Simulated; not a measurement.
In9Sb10H26: results and run times by method

In9Sb10H26 has 45 atoms, and is taken here with a charge of +1 and with spin multiplicity 3, which need not be its ground state. A run at the PBE0-D4/def2-SVP level (624 basis functions) finished in 52 s, on one NVIDIA H100 GPU and 4 threads of an AMD EPYC 7R13 (Zen 3). Every run below took under a minute.

Neighbour distances: In–Sb 2.81 to 2.98 Å, Sb–H 1.70 to 1.71 Å, In–H 1.71 to 1.74 Å. Single points, run with an electronic-structure code. Settings: def2-SVP (624 functions); unrestricted; no search from other starts; density fitting; core potential. Each one ran with one NVIDIA H100 GPU and 4 threads of an AMD EPYC 7R13 (Zen 3).

Method   Energy (hartree)  Wall time  Notes
PBE-D4   −4129.30591       14 s       started from an earlier run
PBE0-D4  −4129.45022       52 s

No cost ratio is given, since the runs differ in settings.

The PBE0-D4 run was launched with:
    dft run in.yaml --threads 4 --pin off --events-out ev --progress --plain --max-ram 41984MiB --backend cuda --devices 0, --max-vram 37GiB

Each time is the wall time of a single run on a host shared with other jobs, which makes it rough. Other jobs may have used the GPU too. The program was a development build of December 2026, and later builds may differ in speed. Results belong to these settings; their convergence is not shown here.
